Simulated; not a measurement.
# The cost of calculations on Sn7Ge9C16

The system is a periodic cell of composition Sn7Ge9C16. A run at the HSE06 level (64 atoms, 1×1×1 k mesh) needed 4.3 min, on 7 threads of an Arm Neoverse V2. Every run below took under five minutes.

Cell: 64 atoms, space group P1, edges of 9.540 Å, angles of 90°, 13.57 Å³ per atom. Single point with forces, populations and analysis of states, computed with an electronic-structure code. Settings: plane waves to 420 eV with PAW; a 1×1×1 k mesh; no spin polarisation. HSE06 took 4.3 min on 7 threads of an Arm Neoverse V2. Result: largest force 0.168 eV/Å.

At one k point in this cell, the results of HSE06 may be off.

Starting cell: 64 atoms, space group P1, edges of 9.543 Å, angles of 90°, 13.58 Å³ per atom. Relaxation of the atoms and part of the cell, computed with an electronic-structure code. Further output: populations. Settings: plane waves to 420 eV with PAW; a 1×1×1 shifted k mesh; no spin polarisation; symmetry off. PBEsol took 67 s on 7 threads of an Arm Neoverse V2. Result: relaxed volume 13.57 Å³/atom, gap 2.18 eV.

The HSE06 run was launched with `dft run in.yaml --threads 7 --pin off --max-ram 13300MiB --runs-dir r --events-out ev --progress --plain`.

Times are wall-clock times, each measured once on a shared host, where other jobs can slow it. The program was a development build of December 2026, and later builds may differ in speed. Gaps are read on the k mesh, which can miss the band edges. The results hold for the settings shown, and need not be converged.
